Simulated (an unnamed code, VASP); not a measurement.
# Cu4F: results and run times by method

The system is a slab of composition Cu4F. A run at the r²SCAN level (5 atoms, 12×12×1 k mesh) took 12 min in VASP, with 1 MPI rank on an Intel Xeon 6975P-C (Granite Rapids).

Cell: 5 atoms, edges of 2.531, 2.531 and 25.195 Å, angles of 90°, 90° and 120°. Single point with forces, stress and fields on a grid, computed with VASP 6.6.1. Settings: plane waves to 520 eV with PAW (Cu, F); a 12×12×1 k mesh; no spin polarisation. r²SCAN took 12 min with 1 MPI rank on an Intel Xeon 6975P-C (Granite Rapids). Result: no gap, largest force 0.109 eV/Å.

The time of r²SCAN includes a first step with PBE, which took 2.0 min.

Another structure of this composition: 5 atoms, edges of 2.520, 2.520 and 25.172 Å, angles of 90°, 90° and 120°. Single point with forces, stress and fields on a grid, run with the unnamed code. Settings: plane waves to 420 eV with PAW; a 12×12×1 k mesh; no spin polarisation. PBEsol result: no gap, largest force 0.416 eV/Å.

Each step of the r²SCAN run was launched with `mpirun -np 1 vasp_std > vasp.out`.

Each time is the wall time of a single run on a host shared with other jobs, which makes it rough. The unnamed code was a development build of December 2026. Results belong to these settings; their convergence is not shown here.
